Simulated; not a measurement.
# The cost of calculations on CoSi18N24

The system is a supercell of composition CoSi18N24. A run at the r²SCAN level (43 atoms, 1×1×1 shifted k mesh) needed 9.6 s, on 8 threads of an Intel Xeon 6975P-C (Granite Rapids). Every run below took under ten seconds.

Cell: 43 atoms, edges of 7.663, 7.663 and 8.778 Å, angles of 90°, 90° and 120°, 10.38 Å³ per atom. Single points with forces, computed with an electronic-structure code. Settings: spin-polarised; total moment held. Hardware for each run: 8 threads of an Intel Xeon 6975P-C (Granite Rapids).
- PBE (plane waves to 420 eV with PAW (an earlier set); 2×2×2 shifted mesh; started from an earlier run; also populations, field gradients and analysis of states): 9.6 s; gap 0.87 eV, largest force 0.177 eV/Å, net moment 1.00 μB
- r²SCAN (plane waves to 500 eV with PAW (an earlier set); 1×1×1 shifted mesh): 9.6 s; gap 1.55 eV, largest force 0.198 eV/Å, net moment 1.00 μB

No ratio is drawn from the two times, since the runs differ in settings.

The r²SCAN run was launched with `dft run input.yaml --threads 8 --pin off --max-ram 18841MiB --backend cpu --events-out ev --progress --plain --runs-dir out`.

Each time is the wall time of a single run on a shared host, where other jobs can slow it. The program was a development build of December 2026, and later builds may differ in speed. With spin, its times can include a search for a lower state. Gaps lie between the cell's highest filled and lowest empty level on the k mesh. The 1×1×1 mesh is coarse, and a denser one would cost more. Some runs may not have reached the lowest state. The results hold for the settings shown, and need not be converged.
